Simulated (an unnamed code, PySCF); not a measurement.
# The cost of calculations on C5H5BF2O

C5H5BF2O (SMILES FBc1occc1CF) has 14 atoms, and is taken here as neutral and with spin multiplicity 1. A run at the CCSD(T)/def2-SVP level (151 basis functions) needed 41 s in the unnamed code, on 4 threads of an Arm Neoverse V2.

Neighbour distances include: C–F 1.38 Å, C–O 1.34 to 1.39 Å, B–F 1.35 Å, C–C 1.38 to 1.50 Å. Single points, run with the unnamed code. Hardware for each run: 4 threads of an Arm Neoverse V2.
- MP2 (def2-TZVPP, 349 functions; 9 frozen orbitals): 9.0 s; energy −492.51486 hartree, correlation energy −1.61481 hartree
- CCSD(T) (def2-SVP, 151 functions; 9 frozen orbitals): 41 s; energy −491.69147 hartree, correlation energy −1.36926 hartree

No ratio is drawn from the two times, since the runs differ in settings.

Another geometry was used too. Neighbour distances include: C–F 1.37 Å, B–F 1.32 Å, C–O 1.33 to 1.36 Å, C–C 1.37 to 1.49 Å. NMR calculation with field gradients, run with PySCF 2.14.0 (with in-house routines). Settings: pcSseg-1 (178 functions); density fitting; PBE0. Result: mean C shielding 52.9 ppm, mean H shielding 25.11 ppm, HOMO–LUMO gap 5.54 eV.

Another geometry was used too. Neighbour distances include: C–F 1.37 Å, C–O 1.33 to 1.36 Å, B–F 1.33 Å, C–C 1.37 to 1.49 Å. Single point, computed with the unnamed code. Settings: def2-SVP (151 functions); no search from other starts. r²SCAN-D4 took 1.7 s on 4 threads of an Arm Neoverse V2. Result: energy −492.71026 hartree.

The CCSD(T)/def2-SVP run was launched with `dft run input.yaml --threads 4 --pin off --max-ram 7830MiB --events-out events.jsonl --progress --plain --runs-dir runs`.

Each time is the wall time of a single run on a shared host, where other jobs can slow it. The unnamed code was a development build of December 2026, and later builds may differ in speed. Unless noted, its times include a search for a lower state from other starts. The results hold for the settings shown, and need not be converged.
